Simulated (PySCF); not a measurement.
# The cost of calculations on C6H10O

C6H10O (SMILES OCC1=CCCC1) has 17 atoms, and is taken here as neutral and with spin multiplicity 1. An NMR calculation at the PBE0/pcSseg-1 level (169 basis functions) finished in 19 s in PySCF, on 1 thread of an Arm Neoverse V2.

Neighbour distances: C–O 1.42 Å, C–C 1.33 to 1.54 Å, O–H 0.96 Å, C–H 1.08 to 1.10 Å. NMR calculation, run with PySCF 2.14.0 (with in-house routines). Settings: pcSseg-1 (169 functions); density fitting; continuum solvent, chloroform. PBE0 took 19 s on 1 thread of an Arm Neoverse V2. Result: mean C shielding 111.1 ppm, mean H shielding 28.73 ppm, HOMO–LUMO gap 7.38 eV.

Another geometry was used too. Neighbour distances: C–O 1.41 Å, C–C 1.33 to 1.54 Å, O–H 0.97 Å, C–H 1.08 to 1.10 Å. NMR calculation, run with PySCF 2.14.0 (with in-house routines). Settings: cc-pVDZ (148 functions); density fitting. PBE took 21 s on 1 thread of an Arm Neoverse V2. Result: mean C shielding 122.5 ppm, mean H shielding 28.72 ppm, HOMO–LUMO gap 5.31 eV.

Times are wall-clock times, each measured once on a host shared with other jobs, which makes it rough. The results hold for the settings shown, and need not be converged.
